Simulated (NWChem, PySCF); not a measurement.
# ZnHSF: BP86 and B2PLYP

ZnHSF has 4 atoms, and is taken here with a charge of +1 and with spin multiplicity 2. A run at the B2PLYP/cc-pVTZ level (146 basis functions) took 81 s in PySCF, on 1 thread of an Arm Neoverse V1.

Neighbour distances: Zn–S 2.14 Å, Zn–F 1.75 Å, S–H 1.35 Å. Single point, computed with PySCF 2.14.0. Settings: cc-pVTZ (146 functions); unrestricted. B2PLYP (11 frozen orbitals) took 81 s on 1 thread of an Arm Neoverse V1. Result: energy −2277.48440 hartree.

The geometry is the same as above. Single point, run with NWChem 7.3.0. Settings: pcseg-1 (68 functions); unrestricted; BP86. Result: energy −2277.79945 hartree.

The B2PLYP/cc-pVTZ run was launched with `OMP_NUM_THREADS=1 python run.py`.

Times are wall-clock times, each measured once on a shared host, where other jobs can slow it. Results belong to these settings; their convergence is not shown here.
